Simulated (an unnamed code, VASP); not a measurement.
# What r²SCAN cost for CaZnI4

The system is a crystal of composition CaZnI4. A relaxation of cell and atoms at the r²SCAN+rVV10 level (6 atoms, 4×6×4 k mesh) took 2.3 min in the unnamed code, on 2 threads of an AMD EPYC 7R13 (Zen 3).

Starting cell: 6 atoms, space group P2/m, edges of 6.809, 4.202 and 7.309 Å, angles of 90°, 89.2° and 90°, 34.85 Å³ per atom. Relaxation of cell and atoms, computed with the unnamed code. Further output: fields on a grid. Settings: plane waves to 500 eV with PAW; a 4×6×4 k mesh; no spin polarisation. r²SCAN+rVV10 took 2.3 min on 2 threads of an AMD EPYC 7R13 (Zen 3). Result: relaxed volume 35.50 Å³/atom, gap 2.16 eV.

The cell is the same as at the start above. Single point with forces, stress and fields on a grid, run with VASP 6.6.1. Settings: plane waves to 500 eV with PAW (Ca_sv, I, Zn); a 4×6×4 k mesh; no spin polarisation. PBEsol result: gap 1.67 eV, pressure 0.1 GPa, largest force 0.012 eV/Å.

The r²SCAN+rVV10 run was launched with `dft run input.yaml --threads 2 --pin off --max-ram 29491MiB --backend cpu --events-out ev --progress --plain --runs-dir out`.

Times are wall-clock times, each measured once on a host shared with other jobs, which makes it rough. The times of the unnamed code are those of a development build of December 2026. Gaps are read on the k mesh, which can miss the band edges. The results hold for the settings shown, and need not be converged.
